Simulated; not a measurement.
# Rb2ZnF4: results and run times by method

The system is a crystal of composition Rb2ZnF4. A run at the HSE06 level (7 atoms, 6×6×6 k mesh) took 3.0 min, on 4 threads of an Intel Xeon 6975P-C (Granite Rapids). Every run below took under five minutes.

Cell: 7 atoms, space group I4/mmm, edges of 7.433 Å, angles of 147.7°, 147.7° and 46.3°, 16.67 Å³ per atom. Single points with forces, stress and bands on a path, computed with an electronic-structure code. Settings: no spin polarisation. Each one ran with 4 threads of an Intel Xeon 6975P-C (Granite Rapids).
- PBE (plane waves to 420 eV with PAW; 8×8×8 mesh): 2.8 s; gap 4.45 eV, pressure 3.3 GPa, largest force 0.275 eV/Å
- r²SCAN (plane waves to 500 eV with PAW; 8×8×8 mesh): 4.7 s; gap 5.16 eV, pressure 0.0 GPa, largest force 0.003 eV/Å
- HSE06 (plane waves to 420 eV with PAW; 6×6×6 mesh): 3.0 min; gap 6.79 eV, pressure 1.4 GPa, largest force 0.073 eV/Å
- PBE0 (plane waves to 420 eV with PAW; 6×6×6 mesh): 3.2 min; gap 7.55 eV, pressure 1.3 GPa, largest force 0.063 eV/Å

No ratio to PBE is drawn for r²SCAN, HSE06 or PBE0, since the runs differ in settings.

Starting cell: 7 atoms, space group I4/mmm, edges of 7.396 Å, angles of 147.5°, 147.5° and 46.6°, 16.62 Å³ per atom. Relaxation of cell and atoms, run with an electronic-structure code. Further output: fields on a grid. Settings: plane waves to 500 eV with PAW; an 8×8×8 k mesh; no spin polarisation. r²SCAN+rVV10 took 68 s on 4 threads of an Arm Neoverse V2. Result: relaxed volume 16.32 Å³/atom, gap 5.10 eV.

The HSE06 run was launched with `dft run input.yaml --threads 4 --pin off --max-ram 5529MiB --backend cpu --events-out ev --progress --plain --runs-dir out`.

Each time is the wall time of a single run on a host shared with other jobs, which makes it rough. The times of the program are those of a development build of December 2026. Gaps are read on the k mesh, which can miss the band edges. The results hold for the settings shown, and need not be converged.
